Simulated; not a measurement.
# The cost of calculations on CFGeS

CFGeS (SMILES FS[C]#[Ge]) has 4 atoms, and is taken here as neutral and with spin multiplicity 2. A run at the CCSD(T)/def2-SVP level (78 basis functions) took 18 s, on 1 thread of an Arm Neoverse V2. Every run below took under a minute.

Neighbour distances: Ge–C 1.83 Å, S–F 1.74 Å, C–S 1.59 Å. Single points, computed with an electronic-structure code. Settings: unrestricted. Each one ran with 1 thread of an Arm Neoverse V2.

| Method | Basis | Energy (hartree) | Correlation energy (hartree) | Wall time | Notes |
| --- | --- | --- | --- | --- | --- |
| MP2 | def2-TZVPP (152 functions) | −2610.95178 | −0.78729 | 16 s | 16 frozen orbitals |
| CCSD(T) | def2-SVP (78 functions) | −2610.25862 | −0.68068 | 18 s | 16 frozen orbitals |

No cost ratio is given, since the runs differ in settings.

Another geometry was used too. Neighbour distances: Ge–C 1.80 Å, S–F 1.77 Å, C–S 1.59 Å. Single point, computed with an electronic-structure code. Settings: def2-SVP (78 functions); unrestricted; no search from other starts. r²SCAN-D4 took 3.3 s on 1 thread of an Arm Neoverse V2. Result: energy −2612.45225 hartree.

The CCSD(T)/def2-SVP run was launched with `dft run input.yaml --threads 1 --pin off --max-ram 2610MiB --events-out events.jsonl --progress --plain --runs-dir runs`.

Times are wall-clock times, each measured once on a shared host, where other jobs can slow it. The times of the program are those of a development build of December 2026. Unless noted, its times include a search for a lower state from other starts. Results belong to these settings; their convergence is not shown here.
